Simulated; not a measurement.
# How long does HSE06 take for CaCd3O4?

The system is a crystal of composition CaCd3O4. A run at the HSE06 level (8 atoms, 4×4×4 k mesh) needed 95 s, on 4 threads of an Arm Neoverse V2. Every run below took under five minutes.

Cell: 8 atoms, space group Cmmm, edges of 5.772, 5.772 and 3.358 Å, angles of 90°, 90° and 109.6°, 13.17 Å³ per atom. Single points with forces, stress and bands on a path, computed with an electronic-structure code. Settings: no spin polarisation. Each one ran with 4 threads of an Arm Neoverse V2.

| Method | Basis | k mesh | Gap (eV) | Pressure (GPa) | Largest force (eV/Å) | Wall time | Notes |
| --- | --- | --- | --- | --- | --- | --- | --- |
| PBE | PAW, 420 eV | 6×6×8 | 0.28 | 4.6 | 0.103 | 8.3 s |  |
| r²SCAN | PAW, 500 eV | 6×6×8 | 0.79 | 0.0 | 0.000 | 14 s | also fields on a grid |
| HSE06 | PAW, 420 eV | 4×4×4 | 1.59 | 0.0 | 0.029 | 95 s |  |
| PBE0 | PAW, 420 eV | 4×4×4 | 2.28 | −0.1 | 0.029 | 1.7 min |  |

No ratio to PBE is drawn for r²SCAN, HSE06 or PBE0, since the runs differ in settings.

Starting cell: 8 atoms, space group Cmmm, edges of 5.839, 5.839 and 3.401 Å, angles of 90°, 90° and 109.6°, 13.65 Å³ per atom. Relaxation of cell and atoms, run with an electronic-structure code. Further output: fields on a grid. Settings: plane waves to 500 eV with PAW; a 4×4×8 k mesh; no spin polarisation. r²SCAN took 38 s on 4 threads of an Arm Neoverse V2. Result: relaxed volume 13.17 Å³/atom, gap 0.79 eV.

The HSE06 run was launched with `dft run input.yaml --threads 4 --pin off --max-ram 5529MiB --backend cpu --events-out ev --progress --plain --runs-dir out`.

Each time is the wall time of a single run on a shared host, where other jobs can slow it. The times of the program are those of a development build of December 2026. Gaps are read on the k mesh, which can miss the band edges. The results hold for the settings shown, and need not be converged.
